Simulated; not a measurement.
Ge2H3F: results and run times by method

Ge2H3F has 6 atoms, and is taken here as neutral and with spin multiplicity 1. A run at the r²SCAN-D4/def2-SVP level (93 basis functions) took 4.2 s, on 1 thread of an Intel Xeon at 2.5 GHz (Skylake/Cascade Lake). Every run below took under ten seconds.

Neighbour distances: Ge–Ge 2.97 Å, Ge–F 1.80 Å, Ge–H 1.59 to 1.80 Å. Single points, computed with an electronic-structure code. Each run used 1 thread of an Intel Xeon at 2.5 GHz (Skylake/Cascade Lake).

Method     Basis                    Energy (hartree)  HOMO–LUMO gap (eV)  Wall time  Notes
r²SCAN-D4  def2-SVP (93 functions)  −4254.98231       2.85                4.2 s      no search from other starts
HF         STO-3G (44 functions)    −4203.14922       –                   1.2 s

No ratio is drawn from the two times, since the runs differ in settings.

The r²SCAN-D4/def2-SVP run was launched with:
    dft run input.yaml --threads 1 --pin off --max-ram 2610MiB --events-out events.jsonl --progress --plain --runs-dir runs

Each time is the wall time of a single run on a host shared with other jobs, which makes it rough. The program was a development build of December 2026, and later builds may differ in speed. Unless noted, its times include a search for a lower state from other starts. Results belong to these settings; their convergence is not shown here.
